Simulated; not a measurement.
# CH7NSi2: results and run times by method

CH7NSi2 (SMILES N=[SiH]C[SiH3]) has 11 atoms, and is taken here as neutral and with spin multiplicity 1. A run at the r²SCAN-D4/def2-SVP level (99 basis functions) needed 2.5 s, on 2 threads of an Intel Xeon Platinum 8375C (Ice Lake).

Neighbour distances include: Si–N 1.61 Å, Si–C 1.89 to 1.90 Å, Si–H 1.46 to 1.47 Å, N–H 1.01 Å. Single points, run with an electronic-structure code. Each run used 2 threads of an Intel Xeon Platinum 8375C (Ice Lake).

| Method | Basis | Energy (hartree) | Wall time | Notes |
| --- | --- | --- | --- | --- |
| r²SCAN-D4 | def2-SVP (99 functions) | −675.65624 | 2.5 s | no search from other starts |
| HF | STO-3G (35 functions) | −666.35034 | 0.40 s |  |

No ratio is drawn from the two times, since the runs differ in settings.

The r²SCAN-D4/def2-SVP run was launched with `dft run input.yaml --threads 2 --pin off --max-ram 4350MiB --events-out events.jsonl --progress --plain --runs-dir runs`.

Times are wall-clock times, each measured once on a host shared with other jobs, which makes it rough. The times of the program are those of a development build of December 2026. Unless noted, its times include a search for a lower state from other starts. The results hold for the settings shown, and need not be converged.
